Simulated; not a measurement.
# AlSiN at 10 levels of theory: results, times and hardware

AlSiN has 3 atoms, and is taken here with a charge of +1 and with spin multiplicity 4, which need not be its ground state. A run at the CCSDT(Q)/cc-pVTZ level (98 basis functions) finished in 31 s, on one NVIDIA H100 GPU and 2 threads of an AMD EPYC 7R13 (Zen 3). Every run below took under a minute.

Neighbour distances: Al–Si 2.46 Å, Si–N 1.58 Å. Single points, computed with an electronic-structure code. Settings: cc-pVTZ (98 functions).

| Method | Energy (hartree) | Correlation energy (hartree) | Wall time | Hardware | Notes |
| --- | --- | --- | --- | --- | --- |
| PBE | −585.87842 | – | 3.2 s | 1 × NVIDIA H100 + 2 threads, AMD EPYC 7R13 (Zen 3) | unrestricted |
| r²SCAN | −586.13727 | – | 4.7 s | 1 × NVIDIA H100 + 2 threads, AMD EPYC 7R13 (Zen 3) | unrestricted |
| HF | −584.90444 | – | 15 s | 1 thread, AMD EPYC 7R13 (Zen 3) | unrestricted |
| B3LYP | −586.25122 | – | 2.4 s | 1 × NVIDIA H100 + 2 threads, AMD EPYC 7R13 (Zen 3) | unrestricted |
| PBE0 | −585.91441 | – | 2.2 s | 1 × NVIDIA H100 + 2 threads, AMD EPYC 7R13 (Zen 3) | unrestricted |
| ωB97M-V | −586.15867 | – | 4.5 s | 1 × NVIDIA H100 + 2 threads, AMD EPYC 7R13 (Zen 3) | unrestricted |
| B2PLYP | −585.93944 | – | 2.7 s | 1 × NVIDIA H100 + 2 threads, AMD EPYC 7R13 (Zen 3) | 11 frozen orbitals; unrestricted |
| RPA@PBE | −585.39138 | −0.53778 | 3.7 s | 1 × NVIDIA H100 + 2 threads, AMD EPYC 7R13 (Zen 3) | 11 frozen orbitals; unrestricted |
| CCSD(T) | −585.22240 | −0.31795 | 17 s | 1 × NVIDIA H100 + 2 threads, AMD EPYC 7R13 (Zen 3) | 11 frozen orbitals; unrestricted |
| CCSDT(Q) | −585.23324 | −0.34309 | 31 s | 1 × NVIDIA H100 + 2 threads, AMD EPYC 7R13 (Zen 3) | 11 frozen orbitals; restricted open-shell |

No ratio to PBE is drawn for the higher levels, because of different settings or searches for a lower state. ⟨S²⟩ of the unrestricted determinant reaches 4.22, against 3.75 for a pure spin state. The T1 diagnostic reaches 0.087, so coupled cluster is less dependable here than usual. A busy host probably lengthened several of these runs.

The CCSDT(Q) run was launched with `dft run in.yaml --threads 2 --pin off --events-out ev --progress --plain --max-ram 16896MiB --backend cuda --devices 0, --max-vram 18GiB`.

Each time is the wall time of a single run on a host shared with other jobs, which makes it rough. Other jobs may have used the GPU too. The program was a development build of December 2026, and later builds may differ in speed. Unless noted, its times include a search for a lower state from other starts. The results hold for the settings shown, and need not be converged.
